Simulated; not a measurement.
# How long does CCSD(T) take for C2H10AlBSi?

C2H10AlBSi (SMILES B[SiH2][CH2][AlH][CH3]) has 15 atoms, and is taken here as neutral and with spin multiplicity 1. A run at the CCSD(T)/def2-TZVPP level (317 basis functions) took 20 min, on 4 threads of an Arm Neoverse V1.

Neighbour distances include: Si–C 1.87 Å, B–Si 2.01 Å, Al–C 1.95 to 1.96 Å, Si–H 1.50 Å. Single points, run with an electronic-structure code. Each run used 4 threads of an Arm Neoverse V1.

| Method | Basis | Energy (hartree) | Correlation energy (hartree) | HOMO–LUMO gap (eV) | Dipole (D) | Wall time | Notes |
| --- | --- | --- | --- | --- | --- | --- | --- |
| PBE-D4 | def2-TZVPP (317 functions) | −638.56766 | – | 3.55 | 1.02 | 4.1 s | also forces |
| r²SCAN-D4 | def2-TZVPP (317 functions) | −638.89604 | – | 4.15 | 1.02 | 8.0 s | also forces |
| B3LYP-D4 | def2-TZVPP (317 functions) | −639.09994 | – | 5.38 | 0.98 | 9.0 s | also forces |
| PBE0-D4 | def2-TZVPP (317 functions) | −638.64896 | – | 5.76 | – | 5.5 s |  |
| ωB97X-V | def2-TZVPP (317 functions) | −638.90906 | – | 10.34 | – | 13 s |  |
| B2PLYP | def2-TZVPP (317 functions) | −638.66819 | – | – | – | 9.5 s | 13 frozen orbitals |
| MP2 | def2-QZVPP (611 functions) | −637.84777 | −0.71039 | – | – | 58 s | 13 frozen orbitals |
| CCSD(T) | def2-TZVPP (317 functions) | −637.88278 | −0.76655 | – | – | 20 min | 13 frozen orbitals |

At the same numerical settings on the same kind of machine, r²SCAN-D4/def2-TZVPP took about 2.0 times as long as PBE-D4/def2-TZVPP, and B3LYP-D4/def2-TZVPP about 2.2 times. No ratio to PBE-D4/def2-TZVPP is drawn for the other higher levels, since the runs differ in settings.

The CCSD(T)/def2-TZVPP run was launched with `dft run in.yaml --threads 4 --pin off --events-out ev --progress --plain --max-ram 10444MiB`.

Times are wall-clock times, each measured once on a shared host, where other jobs can slow it. The program was a development build of December 2026, and later builds may differ in speed. Unless noted, its times include a search for a lower state from other starts. The results hold for the settings shown, and need not be converged.
